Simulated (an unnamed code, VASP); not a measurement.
# The cost of calculations on AlBP2

The system is a crystal of composition AlBP2. A run at the HSE06 level (8 atoms, 4×4×4 k mesh) needed 3.7 min in the unnamed code, on 4 threads of an Intel Xeon at 2.5 GHz (Skylake/Cascade Lake).

Cell: 8 atoms, space group I-42d, edges of 6.040 Å, angles of 130.2°, 130.2° and 73.1°, 15.70 Å³ per atom. Single points with forces, stress and bands on a path, computed with the unnamed code. Settings: no spin polarisation. Each run used 4 threads of an Intel Xeon at 2.5 GHz (Skylake/Cascade Lake).

| Method | Basis | k mesh | Gap (eV) | Pressure (GPa) | Largest force (eV/Å) | Wall time | Notes |
| --- | --- | --- | --- | --- | --- | --- | --- |
| PBE | PAW, 420 eV | 8×8×8 | 0.88 | 1.1 | 0.147 | 15 s |  |
| r²SCAN | PAW, 500 eV | 8×8×8 | 1.13 | 0.0 | 0.004 | 24 s | also fields on a grid |
| HSE06 | PAW, 420 eV | 4×4×4 | 1.54 | −0.8 | 0.097 | 3.7 min |  |
| PBE0 | PAW, 420 eV | 4×4×4 | 2.21 | −0.9 | 0.085 | 2.8 min | also fields on a grid |

No ratio to PBE is drawn for r²SCAN, HSE06 or PBE0, since the runs differ in settings.

Starting cell: 8 atoms, space group I-42d, edges of 6.051 Å, angles of 130.1°, 130.1° and 73.3°, 15.83 Å³ per atom. Relaxation of cell and atoms, computed with VASP 6.6.1. Settings: plane waves to 550 eV with PAW (Al, B, P); a 6×6×6 k mesh; no spin polarisation; r²SCAN. Result: relaxed volume 15.65 Å³/atom, gap 1.13 eV.

r²SCAN includes a first relaxation with PBE.

The HSE06 run was launched with `dft run input.yaml --threads 4 --pin off --max-ram 6451MiB --backend cpu --events-out ev --progress --plain --runs-dir out`.

Each time is the wall time of a single run on a shared host, where other jobs can slow it. The times of the unnamed code are those of a development build of December 2026. Gaps are read on the k mesh, which can miss the band edges. Results belong to these settings; their convergence is not shown here.
